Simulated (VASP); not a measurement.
What PBEsol and r²SCAN cost for Al

The system is a crystal of composition Al. A relaxation of cell and atoms at the r²SCAN level (1 atom, 9×9×9 k mesh) needed 4.2 min in VASP, with 1 MPI rank on an Intel Xeon (Emerald Rapids). Every run below took under five minutes.

Starting cell: 1 atom, space group R-3m, edges of 2.641 Å, angles of 70.5°, 15.85 Å³ per atom. Relaxations of cell and atoms, computed with VASP 6.6.1. Settings: a 9×9×9 k mesh; no spin polarisation.

Method  Basis             Relaxed volume (Å³/atom)  Gap (eV)  Wall time  Hardware
PBEsol  PAW (Al), 500 eV  16.37                     none      16 s       1 MPI rank, Intel Xeon Platinum 8481C (Sapphire Rapids)
r²SCAN  PAW (Al), 550 eV  15.92                     none      4.2 min    1 MPI rank, Intel Xeon (Emerald Rapids)

No cost ratio is given, since the runs differ in hardware and settings. The time of r²SCAN includes a first relaxation with PBE, which took 28 s.

Each step of the r²SCAN run was launched with:
    mpirun -np 1 vasp_std > vasp.out

Each time is the wall time of a single run on a shared host, where other jobs can slow it. Results belong to these settings; their convergence is not shown here.
